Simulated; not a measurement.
# The cost of calculations on Si30P2

The system is a supercell of composition Si30P2 with a charge of +1 per cell. A run at the HSE06 level (32 atoms, 1×1×1 shifted k mesh) took 60 s, on 8 threads of an Arm Neoverse V1, building on an earlier run.

Cell: 32 atoms, edges of 9.474 Å, angles of 109.5°, 20.46 Å³ per atom. Single points with forces, computed with an electronic-structure code. Settings: a 1×1×1 shifted k mesh; spin-polarised; total moment held. Each run used 8 threads of an Arm Neoverse V1.
- LDA (plane waves to 420 eV with PAW (an earlier set)): 6.2 s; gap 0.21 eV, largest force 0.030 eV/Å, net moment 1.00 μB
- PBE (plane waves to 550 eV with PAW (an earlier set)): 10 s; gap 0.32 eV, largest force 0.018 eV/Å, net moment 1.00 μB
- r²SCAN (plane waves to 500 eV with PAW (an earlier set)): 15 s; gap 0.59 eV, largest force 0.215 eV/Å, net moment 1.00 μB
- HSE06 (plane waves to 420 eV with PAW (an earlier set); started from an earlier run; also populations, field gradients and analysis of states): 60 s; largest force 0.145 eV/Å

No ratio to PBE is drawn for r²SCAN or HSE06, since the runs differ in settings. At one k point in this cell, the results of HSE06 may be off.

The HSE06 run was launched with `dft run input.yaml --threads 8 --pin off --max-ram 19783MiB --backend cpu --events-out ev --progress --plain --runs-dir out`.

Times are wall-clock times, each measured once on a host shared with other jobs, which makes it rough. The program was a development build of December 2026, and later builds may differ in speed. With spin, its times can include a search for a lower state. Gaps lie between the cell's highest filled and lowest empty level on the k mesh. The 1×1×1 mesh is coarse, and a denser one would cost more. The results hold for the settings shown, and need not be converged.
